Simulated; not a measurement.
# What PBEsol and HSE06 cost for VPb31Se32

The system is a supercell of composition VPb31Se32 with a charge of −1 per cell. A run at the HSE06 level (64 atoms, 1×1×1 shifted k mesh) took 2.1 min, on one NVIDIA GB200 GPU and 8 threads of an Arm Neoverse V2. Every run below took under five minutes.

Cell: 64 atoms, edges of 12.200 Å, angles of 90°, 28.37 Å³ per atom. Single point with forces, populations and analysis of states, computed with an electronic-structure code. Settings: plane waves to 420 eV with PAW; a 1×1×1 shifted k mesh; no spin polarisation; symmetry off. HSE06 took 2.1 min on one NVIDIA GB200 GPU and 8 threads of an Arm Neoverse V2. Result: largest force 0.790 eV/Å.

At one k point in this cell, the results of HSE06 may be off. The forces show that the atoms are well away from equilibrium.

Starting cell: 64 atoms, edges of 12.200 Å, angles of 90°, 28.37 Å³ per atom. Its atoms' positions may differ from those above. Relaxation of the atoms, computed with an electronic-structure code. Further output: populations. Settings: plane waves to 420 eV with PAW; a 1×1×1 shifted k mesh; no spin polarisation; symmetry off. PBEsol took 18 s on one NVIDIA GB200 GPU and 8 threads of an Arm Neoverse V2. Result: gap 0.03 eV.

The HSE06 run was launched with `dft run in.yaml --threads 8 --pin off --max-ram 118750MiB --runs-dir r --events-out ev --progress --plain --backend cuda --devices 0, --max-vram 170GiB`.

Times are wall-clock times, each measured once on a shared host, where other jobs can slow it. Other jobs may have used the GPU too. The program was a development build of December 2026, and later builds may differ in speed. Gaps lie between the cell's highest filled and lowest empty level on the k mesh. The results hold for the settings shown, and need not be converged.
